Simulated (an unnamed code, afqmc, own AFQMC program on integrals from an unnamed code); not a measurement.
# MnSi: results and run times by method

MnSi has 2 atoms, and is taken here with a charge of +1 and with spin multiplicity 1.

Neighbour distances: Mn–Si 2.05 Å. Single points, computed with the unnamed code. Settings: def2-SVP (49 functions); unrestricted. Each run used 1 thread of an Arm Neoverse V2.

| Method | Energy (hartree) | Correlation energy (hartree) | Wall time | Notes |
| --- | --- | --- | --- | --- |
| PBE | −1439.45872 | – | 36 s |  |
| r²SCAN | −1439.78141 | – | 99 s |  |
| HF | −1438.08062 | – | 10 s |  |
| B3LYP | −1439.86414 | – | 23 s |  |
| PBE0 | −1439.47751 | – | 27 s |  |
| ωB97M-V | −1439.72008 | – | 4.2 min |  |
| B2PLYP | −1439.39453 | – | 91 s | 14 frozen orbitals |
| MP2 | −1438.36857 | −0.28796 | 13 s | no frozen orbitals |
| RPA@PBE | −1438.38922 | −0.50041 | 40 s | 14 frozen orbitals |

No ratio to PBE is drawn for the higher levels, because of searches for a lower state. ⟨S²⟩ of the unrestricted determinant reaches 3.78, against 0.00 for a pure spin state.

Another geometry was used too. No bond of normal length joins Mn and Si, which come within 5.50 Å. The geometry need not be a minimum. Single point, run with afqmc (an in-house AFQMC program). Settings: def2-TZVP (82 functions); 10 correlated electrons; integrals made beforehand. AFQMC/CISD (phaseless, with the CISD trial state; statistical error 0.11 millihartree) result: energy −1438.40184 hartree.

The AFQMC/CISD/def2-TZVP run was launched with `afqmc ham --method phaseless --trial cisd --walkers 3500 --populations 20 --least-time 60 --time-step 0.005 --steps-per-block 50 --equilibration-blocks 40 --max-blocks 4000 --target-error 0.00038 --factor-cut 1e-05 --seed 4308 --release-times 0.24,0.6,1.2,2,3,4.2 --release-step 0.04 --release-every 3 --taylor-order 6`.

Each time is the wall time of a single run on a host shared with other jobs, which makes it rough. The times of the unnamed code are those of a development build of December 2026. Unless noted, its times include a search for a lower state from other starts. Results belong to these settings; their convergence is not shown here.
